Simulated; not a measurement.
# What PBEsol and HSE06 cost for Zr31SbHO64

The system is a supercell of composition Zr31SbHO64 with a charge of +1 per cell. A run at the HSE06 level (97 atoms, 1×1×1 shifted k mesh) needed 1.8 min, on one NVIDIA GB300 GPU and 8 threads of an Arm Neoverse V2.

Cell: 97 atoms, edges of 10.256, 10.423 and 10.590 Å, angles of 90°, 99.6° and 90°, 11.51 Å³ per atom. Single point with forces, populations and analysis of states, run with an electronic-structure code. Settings: plane waves to 420 eV with PAW; a 1×1×1 shifted k mesh; spin-polarised; symmetry off. HSE06 took 1.8 min on one NVIDIA GB300 GPU and 8 threads of an Arm Neoverse V2. Result: gap 1.27 eV, largest force 0.837 eV/Å, net moment 1.00 μB.

The forces show that the atoms are well away from equilibrium.

Starting cell: 97 atoms, edges of 10.256, 10.423 and 10.590 Å, angles of 90°, 99.6° and 90°, 11.51 Å³ per atom. Its atoms' positions may differ from those above. Relaxation of the atoms, run with an electronic-structure code. Further output: populations. Settings: plane waves to 420 eV with PAW; a 1×1×1 shifted k mesh; spin-polarised; symmetry off. PBEsol took 37 s on one NVIDIA GB300 GPU and 8 threads of an Arm Neoverse V2. Result: gap 0.29 eV, net moment 1.00 μB.

The HSE06 run was launched with `dft run in.yaml --threads 8 --pin off --max-ram 118750MiB --runs-dir r --events-out ev --progress --plain --backend cuda --devices 0,`.

Each time is the wall time of a single run on a host shared with other jobs, which makes it rough. Other jobs may have used the GPU too. The times of the program are those of a development build of December 2026. With spin, its times can include a search for a lower state. Gaps lie between the cell's highest filled and lowest empty level on the k mesh. Results belong to these settings; their convergence is not shown here.
